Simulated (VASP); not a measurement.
# Sc2BF2: results and run times by method

The system is a crystal of composition Sc2BF2. A run at the r²SCAN level (5 atoms, 12×12×4 k mesh) finished in 13 min in VASP, with 1 MPI rank on an Intel Xeon.

Cell: 5 atoms, space group P3m1, edges of 3.207, 3.207 and 10.096 Å, angles of 90°, 90° and 120°, 17.99 Å³ per atom. Single points with forces and stress, run with VASP 6.6.1. Settings: a 12×12×4 k mesh; no spin polarisation.
- PBE (plane waves to 520 eV with PAW (B, F, Sc_sv)): 72 s with 1 MPI rank on an Intel Xeon 6975P-C (Granite Rapids); no gap, pressure 0.2 GPa, largest force 0.127 eV/Å
- r²SCAN (plane waves to 660 eV with PAW (B, F, Sc_sv)): 13 min with 1 MPI rank on an Intel Xeon; no gap, pressure −0.7 GPa, largest force 0.165 eV/Å

No cost ratio is given, since the runs differ in hardware and settings. The time of r²SCAN includes a first step with PBE, which took 3.5 min.

Each step of the r²SCAN run was launched with `mpirun -np 1 vasp_std > vasp.out`.

Each time is the wall time of a single run on a host shared with other jobs, which makes it rough. Results belong to these settings; their convergence is not shown here.
